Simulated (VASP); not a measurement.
# The cost of calculations on TaO2

The system is a crystal of composition TaO2. A run at the r²SCAN+SOC level (3 atoms, 7×7×7 k mesh) finished in 29 min in VASP, with 1 MPI rank on an Intel Xeon.

Cell: 3 atoms, space group R-3m, edges of 4.996 Å, angles of 35.4°, 12.45 Å³ per atom. Single points with forces and stress, run with VASP 6.6.1. Each run used 1 MPI rank on an Intel Xeon.

| Method | Basis | k mesh | Gap (eV) | Pressure (GPa) | Largest force (eV/Å) | Wall time | Notes |
| --- | --- | --- | --- | --- | --- | --- | --- |
| PBE-D3(BJ) | PAW (O, Ta_pv), 600 eV | 18×18×18 | none | 0.6 | 0.057 | 13 min | no spin polarisation |
| r²SCAN+SOC | PAW (O, Ta_pv), 660 eV | 7×7×7 | – | −0.6 | 0.353 | 29 min | noncollinear spin; also populations and fields on a grid |

No cost ratio is given, since the runs differ in settings. The time of r²SCAN+SOC includes a first step with PBE, which took 6.4 min.

Each step of the r²SCAN+SOC run was launched with `mpirun -np 1 vasp_ncl > vasp.out`.

Each time is the wall time of a single run on a shared host, where other jobs can slow it. Results belong to these settings; their convergence is not shown here.
